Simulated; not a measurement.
How long does HSE06 take for Ga32SiN31?

The system is a supercell of composition Ga32SiN31. A run at the HSE06 level (64 atoms, 1×1×1 shifted k mesh) finished in 45 s, on one NVIDIA GB300 GPU and 8 threads of an Arm Neoverse V2. Every run below took under a minute.

Cell: 64 atoms, edges of 8.996 Å, angles of 90°, 11.38 Å³ per atom. Single points with forces, populations and analysis of states, computed with an electronic-structure code. Settings: a 1×1×1 shifted k mesh; spin-polarised; symmetry off.

Method  Basis        Gap (eV)  Largest force (eV/Å)  Net moment (μB)  Wall time  Hardware
PBE     PAW, 420 eV  0.26      0.070                 1.00             5.4 s      1 × NVIDIA H100 + 2 threads, AMD EPYC 7R13 (Zen 3)
r²SCAN  PAW, 500 eV  0.51      0.071                 1.00             11 s       1 × NVIDIA H100 + 2 threads, AMD EPYC 7R13 (Zen 3)
HSE06   PAW, 420 eV  1.04      0.316                 1.00             45 s       1 × NVIDIA GB300 + 8 threads, Arm Neoverse V2

No ratio to PBE is drawn for r²SCAN or HSE06, since the runs differ in hardware or settings. From PBE to HSE06 the gap goes from 0.26 to 1.04 eV.

The HSE06 run was launched with:
    dft run in.yaml --threads 8 --pin off --max-ram 118750MiB --runs-dir r --events-out ev --progress --plain --backend cuda --devices 0,

Each time is the wall time of a single run on a shared host, where other jobs can slow it. Other jobs may have used the GPU too. The times of the program are those of a development build of December 2026. With spin, its times can include a search for a lower state. Gaps lie between the cell's highest filled and lowest empty level on the k mesh. The 1×1×1 mesh is coarse, and a denser one would cost more. Results belong to these settings; their convergence is not shown here.
